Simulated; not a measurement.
# What BLYP and CCSD(T) cost for CH5NO3W

CH5NO3W (SMILES C[O][W]([NH2])(=[O])=[O]) has 11 atoms, and is taken here as neutral and with spin multiplicity 1. A run at the CCSD(T)/def2-TZVPP level (281 basis functions) needed 4.2 min, on 4 threads of an Intel Xeon 6975P-C (Granite Rapids). Every run below took under five minutes.

Neighbour distances include: W–O 1.71 to 1.87 Å, W–N 1.94 Å, C–O 1.41 Å, N–H 1.01 Å. Single points, run with an electronic-structure code. Settings: core potential. Each one ran with 4 threads of an Intel Xeon 6975P-C (Granite Rapids).

| Method | Basis | Energy (hartree) | Correlation energy (hartree) | HOMO–LUMO gap (eV) | Dipole (D) | Wall time | Notes |
| --- | --- | --- | --- | --- | --- | --- | --- |
| BLYP-D4 | def2-TZVPP (281 functions) | −388.93148 | – | 4.94 | – | 1.7 s |  |
| revPBE-D4 | def2-TZVPP (281 functions) | −388.98158 | – | 4.97 | – | 1.6 s |  |
| B97M-V | def2-TZVPP (281 functions) | −388.89384 | – | 5.55 | – | 5.5 s |  |
| r²SCAN-D4 | def2-TZVPP (281 functions) | −388.85807 | – | 5.42 | 3.58 | 3.1 s | also forces |
| HSE06-D4 | def2-TZVPP (281 functions) | −388.59252 | – | 6.47 | – | 2.7 s |  |
| PBE0-D4 | def2-TZVPP (281 functions) | −388.60822 | – | 7.26 | – | 2.4 s |  |
| r²SCANh-D4 | def2-TZVPP (281 functions) | −388.80414 | – | 6.27 | – | 3.3 s |  |
| PBE-QIDH | def2-TZVPP (281 functions) | −388.46025 | – | – | – | 5.5 s | 5 frozen orbitals |
| MP2 | def2-QZVPP (516 functions) | −388.26531 | −1.76073 | – | – | 17 s | 5 frozen orbitals |
| RPA@PBE | def2-TZVPP (281 functions) | −388.75225 | −2.36445 | – | – | 5.5 s | 5 frozen orbitals |
| CCSD(T) | def2-TZVPP (281 functions) | −388.14119 | −1.65252 | – | – | 4.2 min | 5 frozen orbitals |

With matching settings and hardware, PBE-QIDH/def2-TZVPP took about 3.2 times as long as BLYP-D4/def2-TZVPP, RPA@PBE/def2-TZVPP about 3.2 times and CCSD(T)/def2-TZVPP about 150 times. No ratio to BLYP-D4/def2-TZVPP is drawn for r²SCAN-D4/def2-TZVPP or MP2/def2-QZVPP, since the runs differ in settings.

The CCSD(T)/def2-TZVPP run was launched with `dft run in.yaml --threads 4 --pin off --events-out ev --progress --plain --max-ram 11315MiB`.

Times are wall-clock times, each measured once on a host shared with other jobs, which makes it rough. The times of the program are those of a development build of December 2026. Unless noted, its times include a search for a lower state from other starts. Results belong to these settings; their convergence is not shown here.
